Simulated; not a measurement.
# C6H5NO3 at 12 levels of theory: results, times and hardware

C6H5NO3 (SMILES O=[N+]([O-])c1ccccc1O) has 15 atoms, and is taken here as neutral and with spin multiplicity 1. A run at the CCSD(T)/def2-TZVPP level (380 basis functions) finished in 44 s, on one NVIDIA H100 GPU and 2 threads of an AMD EPYC 7R13 (Zen 3).

Neighbour distances include: N–O 1.21 Å, C–O 1.34 Å, C–N 1.46 Å, C–C 1.38 to 1.40 Å. Single points, run with an electronic-structure code. Hardware for each run: one NVIDIA H100 GPU and 2 threads of an AMD EPYC 7R13 (Zen 3).

| Method | Basis | Energy (hartree) | Correlation energy (hartree) | HOMO–LUMO gap (eV) | Dipole (D) | Wall time | Notes |
| --- | --- | --- | --- | --- | --- | --- | --- |
| LDA | def2-TZVPP (380 functions) | −508.06641 | – | 3.14 | – | 9.0 s |  |
| BLYP-D4 | def2-TZVPP (380 functions) | −512.09229 | – | 3.17 | – | 11 s |  |
| B97M-V | def2-TZVPP (380 functions) | −512.11905 | – | 3.58 | – | 22 s |  |
| r²SCAN-D4 | def2-TZVPP (380 functions) | −511.92230 | – | 3.49 | 5.57 | 26 s | also forces |
| HSE06-D4 | def2-TZVPP (380 functions) | −511.59534 | – | 4.40 | – | 20 s |  |
| PBE0-D4 | def2-TZVPP (380 functions) | −511.62086 | – | 5.17 | – | 15 s |  |
| r²SCANh-D4 | def2-TZVPP (380 functions) | −511.88707 | – | 4.23 | – | 21 s |  |
| B2PLYP | def2-TZVPP (380 functions) | −511.79395 | – | – | – | 16 s | 10 frozen orbitals |
| MP2 | def2-QZVPP (720 functions) | −511.22853 | −1.98012 | – | – | 22 s | 10 frozen orbitals |
| RPA@PBE | def2-TZVPP (380 functions) | −511.93342 | −2.81607 | – | – | 19 s | 10 frozen orbitals |
| CCSD(T) | def2-TZVPP (380 functions) | −511.17350 | −1.94708 | – | – | 44 s | 10 frozen orbitals |

No ratio to LDA/def2-TZVPP is drawn for the higher levels, because of different settings or a GPU on a shared host. A busy host probably lengthened several of these runs.

Neighbour distances at the start include: N–O 1.22 to 1.26 Å, C–O 1.33 Å, C–N 1.45 Å, C–C 1.39 to 1.43 Å. Geometry optimisations, run with an electronic-structure code. Each one ran with 4 threads of an Intel Xeon at 2.5 GHz (Skylake/Cascade Lake).

| Method | Basis | Energy (hartree) | Dipole (D) | Wall time |
| --- | --- | --- | --- | --- |
| LDA | def2-SVP (165 functions) | −507.50889 | 3.15 | 27 s |
| r²SCAN-D4 | def2-TZVP (340 functions) | −511.93780 | 3.65 | 5.0 min |
| B3LYP-D4 | def2-TZVP (340 functions) | −512.21585 | 3.71 | 5.2 min |

No ratio to LDA/def2-SVP is drawn for r²SCAN-D4/def2-TZVP or B3LYP-D4/def2-TZVP, since the runs differ in settings.

The CCSD(T)/def2-TZVPP run was launched with `dft run in.yaml --threads 2 --pin off --events-out ev --progress --plain --max-ram 32768MiB --backend cuda --devices 0, --max-vram 18GiB`.

Each time is the wall time of a single run on a host shared with other jobs, which makes it rough. Other jobs may have used the GPU too. The times of the program are those of a development build of December 2026. Unless noted, its times include a search for a lower state from other starts. Results belong to these settings; their convergence is not shown here.
